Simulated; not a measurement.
# The cost of calculations on C2H4FSi

C2H4FSi (SMILES [CH+]=C[SiH2]F) has 8 atoms, and is taken here with a charge of +1 and with spin multiplicity 1. A run at the r²SCAN0/cc-pVTZ level (180 basis functions) needed 7.5 s, on 4 threads of an Intel Xeon Platinum 8581C (Emerald Rapids). Every run below took under ten seconds.

Neighbour distances include: Si–F 1.58 Å, Si–C 2.22 Å, C–C 1.22 Å, Si–H 1.44 to 1.45 Å. Single points, computed with an electronic-structure code. Each run used 1 thread of an AMD EPYC (Zen 3).

| Method | Basis | Energy (hartree) | HOMO–LUMO gap (eV) | Wall time | Notes |
| --- | --- | --- | --- | --- | --- |
| r²SCAN-D4 | def2-SVP (80 functions) | −467.25745 | 4.83 | 4.2 s | no search from other starts |
| HF | STO-3G (28 functions) | −460.46863 | – | 0.61 s |  |

No ratio is drawn from the two times, since the runs differ in settings.

Another geometry was used too. Neighbour distances include: Si–F 1.60 Å, Si–C 1.83 Å, C–C 1.31 Å, Si–H 1.41 to 1.53 Å. The geometry need not be a minimum. Single point with forces, run with an electronic-structure code. Settings: cc-pVTZ (180 functions); no search from other starts. r²SCAN0 took 7.5 s on 4 threads of an Intel Xeon Platinum 8581C (Emerald Rapids). Result: energy −467.49579 hartree.

The r²SCAN0/cc-pVTZ run was launched with `dft run in.yaml --threads 4 --pin off --events-out ev --progress --plain --max-ram 10444MiB`.

Each time is the wall time of a single run on a host shared with other jobs, which makes it rough. The program was a development build of December 2026, and later builds may differ in speed. Unless noted, its times include a search for a lower state from other starts. The results hold for the settings shown, and need not be converged.
